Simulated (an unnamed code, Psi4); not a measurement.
# What B3LYP cost for C3H3BN2

C3H3BN2 has 9 atoms, and is taken here with a charge of +1 and with spin multiplicity 2. A run at the B3LYP/def2-SVPD level (144 basis functions) took 49 s in Psi4, on 1 thread of an AMD EPYC 7R43 (Zen 3).

Neighbour distances: C–N 1.16 Å, B–C 1.54 to 1.55 Å, C–H 1.10 to 1.11 Å. Single point, run with Psi4 1.11. Settings: def2-SVPD (144 functions); unrestricted; density fitting. B3LYP took 49 s on 1 thread of an AMD EPYC 7R43 (Zen 3). Result: energy −249.83291 hartree.

Another geometry was used too. Neighbour distances: C–N 1.16 Å, B–C 1.54 to 1.57 Å, C–H 1.08 to 1.09 Å. Single point, computed with the unnamed code. Settings: STO-3G (33 functions); unrestricted HF. Result: energy −245.42902 hartree.

⟨S²⟩ of the unrestricted determinant reaches 1.24, against 0.75 for a pure spin state.

The B3LYP/def2-SVPD run was launched with `psi4 -i job.inp -o job.out -n 1`.

Times are wall-clock times, each measured once on a host shared with other jobs, which makes it rough. The results hold for the settings shown, and need not be converged.
